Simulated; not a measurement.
The cost of calculations on AlSnH4OCl

AlSnH4OCl (SMILES [OH2+][Al]([Cl])[SnH2]) has 8 atoms, and is taken here with a charge of +1 and with spin multiplicity 2. A run at the CCSD(T)/def2-SVP level (96 basis functions) needed 20 s, on 2 threads of an Intel Xeon Platinum 8259CL (Cascade Lake).

Neighbour distances include: Al–Sn 2.67 Å, Al–Cl 2.09 Å, Al–O 1.95 Å, Sn–H 1.74 Å. Single points, computed with an electronic-structure code. Settings: unrestricted; core potential. Hardware for each run: 2 threads of an Intel Xeon Platinum 8259CL (Cascade Lake).

Method   Basis                       Energy (hartree)  Correlation energy (hartree)  Wall time  Notes
MP2      def2-TZVPP (221 functions)  −992.67659        −0.80417                      11 s       15 frozen orbitals
CCSD(T)  def2-SVP (96 functions)     −992.05560        −0.52908                      20 s       15 frozen orbitals

No cost ratio is given, since the runs differ in settings.

The CCSD(T)/def2-SVP run was launched with:
    dft run input.yaml --threads 2 --pin off --max-ram 4350MiB --events-out events.jsonl --progress --plain --runs-dir runs

Times are wall-clock times, each measured once on a shared host, where other jobs can slow it. The program was a development build of December 2026, and later builds may differ in speed. Unless noted, its times include a search for a lower state from other starts. Results belong to these settings; their convergence is not shown here.
